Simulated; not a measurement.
# Timings for AuSn: PBE and r²SCAN

The system is a crystal of composition AuSn. A run at the r²SCAN level (2 atoms, 16×16×16 k mesh) needed 50 s, on 1 thread of an Arm Neoverse V2.

Cell: 2 atoms, space group Fm-3m, edges of 4.074 Å, angles of 60°, 23.90 Å³ per atom. Single points with forces, stress, bands on a path, DOS, Bader charges and populations, run with an electronic-structure code. Settings: a 16×16×16 k mesh; no spin polarisation. Each one ran with 1 thread of an Arm Neoverse V2.
- PBE (plane waves to 420 eV with PAW): 25 s; no gap, pressure 0.0 GPa
- r²SCAN (plane waves to 500 eV with PAW; also fields on a grid): 50 s; no gap, pressure −2.7 GPa

No ratio is drawn from the two times, since the runs differ in settings.

The r²SCAN run was launched with `dft run input.yaml --threads 1 --pin off --max-ram 2048MiB --backend cpu --events-out ev --progress --plain --runs-dir out`.

Each time is the wall time of a single run on a shared host, where other jobs can slow it. The program was a development build of December 2026, and later builds may differ in speed. Results belong to these settings; their convergence is not shown here.
